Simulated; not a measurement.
# The cost of calculations on Li4WO5

The system is a crystal of composition Li4WO5. A relaxation of cell and atoms at the r²SCAN+rVV10 level (10 atoms, 10×10×10 k mesh) took 1.9 min, on 4 threads of an Intel Xeon at 2.7 GHz. Every run below took under five minutes.

Starting cell: 10 atoms, space group R-3m, edges of 13.625 Å, angles of 11.6°, 8.88 Å³ per atom. Relaxation of cell and atoms, run with an electronic-structure code. Settings: plane waves to 500 eV with PAW; a 10×10×10 k mesh; no spin polarisation. r²SCAN+rVV10 took 1.9 min on 4 threads of an Intel Xeon at 2.7 GHz. Result: relaxed volume 8.81 Å³/atom, no gap.

Starting cell: 10 atoms, space group R-3m, edges of 12.078 Å, angles of 13.8°, 8.78 Å³ per atom. Relaxation of cell and atoms, computed with an electronic-structure code. Settings: plane waves to 420 eV with PAW; an 8×8×8 k mesh; no spin polarisation. PBEsol took 64 s on 4 threads of an Intel Xeon at 2.7 GHz. Result: relaxed volume 8.88 Å³/atom, no gap.

The r²SCAN+rVV10 run was launched with `dft run input.yaml --threads 4 --pin off --max-ram 4608MiB --backend cpu --events-out ev --progress --plain --runs-dir out`.

Each time is the wall time of a single run on a host shared with other jobs, which makes it rough. The times of the program are those of a development build of December 2026. Results belong to these settings; their convergence is not shown here.
